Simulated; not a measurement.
# What r²SCAN and CCSD(T) cost for C2H5O2

C2H5O2 (SMILES CC([O])O) has 9 atoms, and is taken here as neutral and with spin multiplicity 2. A run at the CCSD(T)/def2-SVP level (81 basis functions) finished in 15 s, on 2 threads of an Arm Neoverse V1.

Neighbour distances: C–O 1.33 to 1.39 Å, C–C 1.53 Å, O–H 0.96 Å, C–H 1.10 to 1.13 Å. Single points, run with an electronic-structure code. Settings: unrestricted. Hardware for each run: 2 threads of an Arm Neoverse V1.
- PBE0 (def2-TZVPD, 199 functions; also forces): 11 s; energy −229.44342 hartree, dipole 1.07 D
- MP2 (def2-TZVPP, 194 functions; 4 frozen orbitals): 6.3 s; energy −229.19887 hartree, correlation energy −0.77404 hartree
- CCSD(T) (def2-SVP, 81 functions; 4 frozen orbitals): 15 s; energy −228.82236 hartree, correlation energy −0.67125 hartree

No ratio to PBE0/def2-TZVPD is drawn for MP2/def2-TZVPP or CCSD(T)/def2-SVP, since the runs differ in settings.

Another geometry was used too. Neighbour distances: C–O 1.28 to 1.40 Å, C–C 1.58 Å, O–H 0.97 Å, C–H 1.08 to 1.13 Å. Single point, run with an electronic-structure code. Settings: def2-SVP (81 functions); unrestricted; no search from other starts. r²SCAN-D4 took 2.5 s on 2 threads of an Arm Neoverse V1. Result: energy −229.30145 hartree.

The CCSD(T)/def2-SVP run was launched with `dft run input.yaml --threads 2 --pin off --max-ram 4350MiB --events-out events.jsonl --progress --plain --runs-dir runs`.

Times are wall-clock times, each measured once on a host shared with other jobs, which makes it rough. The program was a development build of December 2026, and later builds may differ in speed. Unless noted, its times include a search for a lower state from other starts. Results belong to these settings; their convergence is not shown here.
